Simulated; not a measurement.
# BeAg6 at 7 levels of theory: results, times and hardware

BeAg6 has 7 atoms, and is taken here with a charge of +1 and with spin multiplicity 2. A run at the RPA@PBE/def2-TZVP level (259 basis functions) needed 53 s, on 4 threads of an Arm Neoverse V1, building on an earlier run. Every run below took under a minute.

Neighbour distances: Ag–Ag 2.67 to 2.99 Å, Be–Ag 2.25 to 2.37 Å. Single points, run with an electronic-structure code. Settings: def2-TZVP (259 functions); unrestricted; no search from other starts; core potential; started from an earlier run. Each run used 4 threads of an Arm Neoverse V1.

| Method | Energy (hartree) | Correlation energy (hartree) | Wall time | Notes |
| --- | --- | --- | --- | --- |
| PBE-D4 | −896.69484 | – | 18 s | also forces |
| revPBE-D4 | −896.99895 | – | 17 s |  |
| r²SCAN-D4 | −896.92476 | – | 49 s |  |
| LC-ωPBE | −896.66138 | – | 50 s |  |
| PBE0-D4 | −896.56372 | – | 37 s |  |
| MP2 | −894.21121 | −3.02061 | 39 s | no frozen orbitals |
| RPA@PBE | −894.97638 | −3.93823 | 53 s | no frozen orbitals |

No ratio to PBE-D4 is drawn for the higher levels, since the runs differ in settings. ⟨S²⟩ of the unrestricted determinant reaches 1.06, against 0.75 for a pure spin state.

The RPA@PBE run was launched with `dft run in.yaml --threads 4 --pin off --events-out ev --progress --plain --max-ram 4787MiB`.

Times are wall-clock times, each measured once on a shared host, where other jobs can slow it. The times of the program are those of a development build of December 2026. Results belong to these settings; their convergence is not shown here.
